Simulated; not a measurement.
# How long does HSE06 take for Cs2CaCl4?

The system is a crystal of composition Cs2CaCl4. A run at the HSE06 level (7 atoms, 4×4×4 k mesh) took 4.2 min, on 4 threads of an Arm Neoverse V1. Every run below took under five minutes.

Cell: 7 atoms, space group I4/mmm, edges of 9.459 Å, angles of 147°, 147° and 47.4°, 35.77 Å³ per atom. Single points with forces, stress and bands on a path, run with an electronic-structure code. Settings: no spin polarisation. Each one ran with 4 threads of an Arm Neoverse V1.
- PBE (plane waves to 420 eV with PAW; 6×6×6 mesh): 9.5 s; gap 5.15 eV, pressure 0.6 GPa, largest force 0.046 eV/Å
- r²SCAN (plane waves to 500 eV with PAW; 6×6×6 mesh; also fields on a grid): 16 s; gap 5.80 eV, pressure 0.0 GPa, largest force 0.004 eV/Å
- HSE06 (plane waves to 420 eV with PAW; 4×4×4 mesh): 4.2 min; gap 6.42 eV, pressure 0.4 GPa, largest force 0.036 eV/Å
- PBE0 (plane waves to 420 eV with PAW; 4×4×4 mesh; also fields on a grid): 4.6 min; gap 7.16 eV, pressure 0.3 GPa, largest force 0.031 eV/Å

No ratio to PBE is drawn for r²SCAN, HSE06 or PBE0, since the runs differ in settings.

Starting cell: 7 atoms, space group I-42m, edges of 8.122 Å, angles of 119.1°, 119.1° and 91.5°, 54.80 Å³ per atom. Relaxation of cell and atoms, run with an electronic-structure code. Settings: plane waves to 500 eV with PAW; a 4×4×4 k mesh; no spin polarisation. r²SCAN+rVV10 took 2.0 min on 4 threads of an AMD EPYC 9R45 (Zen 5). Result: relaxed volume 38.47 Å³/atom, gap 4.79 eV.

The HSE06 run was launched with `dft run input.yaml --threads 4 --pin off --max-ram 5529MiB --backend cpu --events-out ev --progress --plain --runs-dir out`.

Each time is the wall time of a single run on a host shared with other jobs, which makes it rough. The times of the program are those of a development build of December 2026. Gaps are read on the k mesh, which can miss the band edges. Results belong to these settings; their convergence is not shown here.
